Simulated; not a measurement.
# What LDA and CCSD(T) cost for CH6InNO

CH6InNO (SMILES C[O][InH][NH2]) has 10 atoms, and is taken here as neutral and with spin multiplicity 1. A run at the CCSD(T)/def2-TZVPP level (227 basis functions) needed 40 s, on 4 threads of an AMD EPYC 9R45 (Zen 5). Every run below took under a minute.

Neighbour distances include: In–O 1.99 Å, In–N 2.01 Å, C–O 1.40 Å, In–H 1.69 Å. Single points, run with an electronic-structure code. Settings: core potential. Each one ran with 4 threads of an AMD EPYC 9R45 (Zen 5).

| Method | Basis | Energy (hartree) | Correlation energy (hartree) | HOMO–LUMO gap (eV) | Dipole (D) | Wall time | Notes |
| --- | --- | --- | --- | --- | --- | --- | --- |
| LDA | def2-TZVPP (227 functions) | −360.19509 | – | 3.98 | – | 0.50 s |  |
| revPBE-D4 | def2-TZVPP (227 functions) | −361.91053 | – | 4.07 | – | 0.75 s |  |
| B97M-V | def2-TZVPP (227 functions) | −361.86673 | – | 4.42 | – | 2.5 s |  |
| r²SCAN-D4 | def2-TZVPP (227 functions) | −361.87576 | – | 4.60 | 2.05 | 1.5 s | also forces |
| HSE06-D4 | def2-TZVPP (227 functions) | −361.69376 | – | 5.43 | – | 1.1 s |  |
| PBE0-D4 | def2-TZVPP (227 functions) | −361.70439 | – | 6.19 | – | 1.0 s |  |
| ωB97X-V | def2-TZVPP (227 functions) | −361.82181 | – | 10.36 | – | 2.5 s |  |
| B2PLYP | def2-TZVPP (227 functions) | −361.55212 | – | – | – | 1.9 s | 7 frozen orbitals |
| MP2 | def2-QZVPP (433 functions) | −361.12276 | −1.16316 | – | – | 6.0 s | 7 frozen orbitals |
| RPA@PBE | def2-TZVPP (227 functions) | −361.32454 | −1.43693 | – | – | 2.3 s | 7 frozen orbitals |
| CCSD(T) | def2-TZVPP (227 functions) | −360.92873 | −0.97963 | – | – | 40 s | 7 frozen orbitals |

On like hardware and at like settings, B2PLYP/def2-TZVPP took about 0.76 times as long as B97M-V/def2-TZVPP, RPA@PBE/def2-TZVPP about as long and CCSD(T)/def2-TZVPP about 16 times. A ratio under one can come from fewer iterations or a quieter host. No ratio to B97M-V/def2-TZVPP is drawn for MP2/def2-QZVPP, since the runs differ in settings.

The CCSD(T)/def2-TZVPP run was launched with `dft run in.yaml --threads 4 --pin off --events-out ev --progress --plain --max-ram 10444MiB`.

Times are wall-clock times, each measured once on a host shared with other jobs, which makes it rough. The program was a development build of December 2026, and later builds may differ in speed. Unless noted, its times include a search for a lower state from other starts. The results hold for the settings shown, and need not be converged.
